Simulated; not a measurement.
# Timings for GeSiNH8F: r²SCAN and B3LYP

GeSiNH8F has 12 atoms, and is taken here as neutral and with spin multiplicity 1. A geometry optimisation at the B3LYP-D4/def2-SVP level (118 basis functions) finished in 39 s, on 4 threads of an Arm Neoverse V1. Every run below took under a minute.

Neighbour distances at the start include: Ge–F 1.76 Å, Si–N 1.73 Å, Ge–H 1.54 to 1.55 Å, Si–H 1.49 to 1.50 Å. No bond of normal length joins GeH3F and SiNH5, which come within 1.87 Å. Geometry optimisation, run with an electronic-structure code. Settings: def2-SVP (118 functions). B3LYP-D4 took 39 s on 4 threads of an Arm Neoverse V1. Result: energy −2525.54334 hartree, dipole 1.56 D.

Neighbour distances at the start include: Ge–F 1.72 Å, Si–N 1.74 Å, Ge–H 1.53 to 1.54 Å, Si–H 1.49 to 1.50 Å. No bond of normal length joins GeH3F and SiNH5, which come within 2.12 Å. Geometry optimisation, computed with an electronic-structure code. Settings: def2-SVP (118 functions). r²SCAN-D4 took 35 s on 4 threads of an Arm Neoverse V1. Result: energy −2525.34938 hartree, dipole 1.49 D.

The B3LYP-D4 run was launched with `dft run input.yaml --threads 4 --pin off --max-ram 5120MiB --backend cpu --events-out ev --progress --plain --runs-dir out`.

Each time is the wall time of a single run on a shared host, where other jobs can slow it. The times of the program are those of a development build of December 2026. Unless noted, its times include a search for a lower state from other starts. The results hold for the settings shown, and need not be converged.
